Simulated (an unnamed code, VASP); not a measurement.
# What PBEsol and HSE06 cost for Mg3ZnS4

The system is a periodic cell of composition Mg3ZnS4. A run at the HSE06 level (64 atoms, 1×1×1 shifted k mesh) finished in 41 min in VASP, with 1 MPI rank on an AMD EPYC (Zen 5).

Cell: 64 atoms, space group I-42m, edges of 11.157 Å, angles of 90°, 21.70 Å³ per atom. Single points with forces and stress, run with VASP 6.6.1. Settings: a 1×1×1 shifted k mesh; no spin polarisation; symmetry off. Each one ran with 1 MPI rank on an AMD EPYC (Zen 5).
- PBEsol (plane waves to 500 eV with PAW (Mg, S, Zn)): 11 min; gap 3.73 eV, pressure 0.0 GPa, largest force 0.030 eV/Å
- HSE06 (plane waves to 400 eV with PAW (Mg, S, Zn); PRECFOCK = Fast): 41 min; gap 4.99 eV, pressure 0.7 GPa, largest force 0.238 eV/Å

No ratio is drawn from the two times, since the runs differ in settings. The time of HSE06 includes a first step with PBE, which took 7.0 min.

The cell is the same as above. Single point with forces, populations, fields on a grid and analysis of states, computed with the unnamed code. Settings: plane waves to 420 eV with PAW; a 1×1×1 shifted k mesh; no spin polarisation; symmetry off. HSE06 result: gap 5.00 eV, largest force 0.222 eV/Å.

Each step of the HSE06 (VASP) run was launched with `mpirun -np 1 vasp_std > vasp.out`.

Each time is the wall time of a single run on a host shared with other jobs, which makes it rough. Gaps are read on the k mesh, which can miss the band edges. The results hold for the settings shown, and need not be converged.
